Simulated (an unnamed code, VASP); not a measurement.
# Timings for WTe2: PBE, HSE06 and more

The system is a crystal of composition WTe2. A run at the HSE06 level (3 atoms, 4×4×4 k mesh) took 11 min in VASP, with 1 MPI rank on an Intel Xeon Platinum 8488C (Sapphire Rapids).

Cell: 3 atoms, space group Fm-3m, edges of 4.682 Å, angles of 60°, 24.20 Å³ per atom. Single points, run with VASP 6.6.1. Settings: no spin polarisation.

| Method | Basis | k mesh | Gap (eV) | Pressure (GPa) | Wall time | Hardware | Notes |
| --- | --- | --- | --- | --- | --- | --- | --- |
| PBE | PAW (Te, W_sv), 520 eV | 6×6×6 | none | 1.1 | 41 s | 1 MPI rank, Intel Xeon Platinum 8259CL (Cascade Lake) | also fields on a grid |
| r²SCAN | PAW (Te, W_sv), 520 eV | 6×6×6 | none | 0.0 | 2.2 min | 1 MPI rank, Intel Xeon Platinum 8259CL (Cascade Lake) |  |
| HSE06 | PAW (Te, W_sv), 400 eV | 4×4×4 | none | −1.8 | 11 min | 1 MPI rank, Intel Xeon Platinum 8488C (Sapphire Rapids) |  |

No ratio to PBE is drawn for r²SCAN or HSE06, since the runs differ in hardware or settings. The times of r²SCAN and HSE06 include a first step with PBE, which took 26 s and 5.5 s.

The cell is the same as above. Single points, run with the unnamed code. Settings: no spin polarisation.

| Method | Basis | k mesh | Gap (eV) | Pressure (GPa) | Notes |
| --- | --- | --- | --- | --- | --- |
| PBE | PAW, 420 eV | 4×4×4 | none | 2.6 | also forces and stress |
| r²SCAN | PAW, 500 eV | 6×6×6 | none | – | also optical spectra |
| HSE06 | PAW, 420 eV | 4×4×4 | none | −1.3 | also forces, stress and fields on a grid |

No ratio to PBE is drawn for r²SCAN or HSE06, since the runs differ in hardware or settings.

Each step of the HSE06 (VASP) run was launched with `mpirun -np 1 vasp_std > vasp.out`.

Each time is the wall time of a single run on a shared host, where other jobs can slow it. The unnamed code was a development build of December 2026. The results hold for the settings shown, and need not be converged.
